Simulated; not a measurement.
# Zr3O4 at 3 levels of theory: results, times and hardware

Zr3O4 has 7 atoms, and is taken here as neutral and with spin multiplicity 3, which need not be its ground state. A run at the PBE0-D4/def2-TZVP level (244 basis functions) needed 43 s, on 4 threads of an Arm Neoverse V2. Every run below took under a minute.

Neighbour distances: Zr–Zr 2.69 to 3.01 Å, Zr–O 1.96 Å. Single points, run with an electronic-structure code. Settings: def2-TZVP (244 functions); unrestricted; no search from other starts; core potential. Each one ran with 4 threads of an Arm Neoverse V2.

| Method | Energy (hartree) | Wall time | Notes |
| --- | --- | --- | --- |
| PBE-D4 | −442.30086 | 24 s | started from an earlier run |
| r²SCAN-D4 | −442.47812 | 57 s | started from an earlier run |
| PBE0-D4 | −442.17964 | 43 s |  |

No ratio to PBE-D4 is drawn for r²SCAN-D4 or PBE0-D4, because of different settings or a start from an earlier run. ⟨S²⟩ of the unrestricted determinant reaches 2.20, against 2.00 for a pure spin state.

The PBE0-D4 run was launched with `dft run in.yaml --threads 4 --pin off --events-out ev --progress --plain --max-ram 4787MiB`.

Each time is the wall time of a single run on a host shared with other jobs, which makes it rough. The times of the program are those of a development build of December 2026. The results hold for the settings shown, and need not be converged.
